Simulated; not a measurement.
# Si3HOF: results and run times by method

Si3HOF has 6 atoms, and is taken here as neutral and with spin multiplicity 1. A run at the r²SCAN-D4/def2-SVP level (87 basis functions) finished in 1.7 s, on 1 thread of an Intel Xeon 6975P-C (Granite Rapids).

Neighbour distances: Si–Si 2.19 Å, Si–F 1.65 Å, Si–O 1.58 to 1.70 Å, Si–H 1.49 Å. Single points, run with an electronic-structure code. Each run used 1 thread of an Intel Xeon 6975P-C (Granite Rapids).

| Method | Basis | Energy (hartree) | HOMO–LUMO gap (eV) | Wall time | Notes |
| --- | --- | --- | --- | --- | --- |
| r²SCAN-D4 | def2-SVP (87 functions) | −1043.54720 | 0.72 | 1.7 s | no search from other starts |
| HF | STO-3G (38 functions) | −1029.09823 | – | 0.22 s |  |

No ratio is drawn from the two times, since the runs differ in settings.

The r²SCAN-D4/def2-SVP run was launched with `dft run input.yaml --threads 1 --pin off --max-ram 2610MiB --events-out events.jsonl --progress --plain --runs-dir runs`.

Times are wall-clock times, each measured once on a host shared with other jobs, which makes it rough. The times of the program are those of a development build of December 2026. Unless noted, its times include a search for a lower state from other starts. Results belong to these settings; their convergence is not shown here.
